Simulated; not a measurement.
C2H4ClSi at 2 levels of theory: results, times and hardware

C2H4ClSi (SMILES C[C-]=[SiH]Cl) has 8 atoms, and is taken here with a charge of −1 and with spin multiplicity 1. A run at the r²SCAN-D4/def2-SVPD level (123 basis functions) took 2.3 s, on 2 threads of an Arm Neoverse V2. Every run below took under ten seconds.

Neighbour distances include: Si–Cl 2.36 Å, Si–C 1.71 Å, C–C 1.51 Å, Si–H 1.46 Å. Single points, computed with an electronic-structure code. Each run used 2 threads of an Arm Neoverse V2.

Method     Basis                      Energy (hartree)  Wall time  Notes
r²SCAN-D4  def2-SVPD (123 functions)  −827.90302        2.3 s      no search from other starts
HF         STO-3G (32 functions)      −817.06030        0.12 s

No cost ratio is given, since the runs differ in settings.

The r²SCAN-D4/def2-SVPD run was launched with:
    dft run input.yaml --threads 2 --pin off --max-ram 4350MiB --events-out events.jsonl --progress --plain --runs-dir runs

Each time is the wall time of a single run on a shared host, where other jobs can slow it. The times of the program are those of a development build of December 2026. Unless noted, its times include a search for a lower state from other starts. The results hold for the settings shown, and need not be converged.
